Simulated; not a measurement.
# Al2H2F at 6 levels of theory: results, times and hardware

Al2H2F has 5 atoms, and is taken here as neutral and with spin multiplicity 2. A run at the CCSD(T)/def2-TZVPP level (143 basis functions) needed 25 s, on 2 threads of an Arm Neoverse V2.

Neighbour distances: Al–Al 2.59 Å, Al–F 1.65 Å, Al–H 1.59 Å. Single points, run with an electronic-structure code. Settings: def2-TZVPP (143 functions); unrestricted. Hardware for each run: 2 threads of an Arm Neoverse V2.
- PBE-D4: 1.8 s; energy −585.61270 hartree
- r²SCAN-D4: 4.6 s; energy −585.88356 hartree
- B3LYP-D4: 2.3 s; energy −586.03414 hartree
- PBE0-D4: 2.1 s; energy −585.65575 hartree
- ωB97M-V: 9.5 s; energy −585.91087 hartree
- CCSD(T) (11 frozen orbitals): 25 s; energy −584.95135 hartree, correlation energy −0.42219 hartree

No ratio to PBE-D4 is drawn for the higher levels, because of different settings or searches for a lower state.

The CCSD(T) run was launched with `dft run in.yaml --threads 2 --pin off --events-out ev --progress --plain --max-ram 4352MiB`.

Times are wall-clock times, each measured once on a host shared with other jobs, which makes it rough. The times of the program are those of a development build of December 2026. Unless noted, its times include a search for a lower state from other starts. The results hold for the settings shown, and need not be converged.
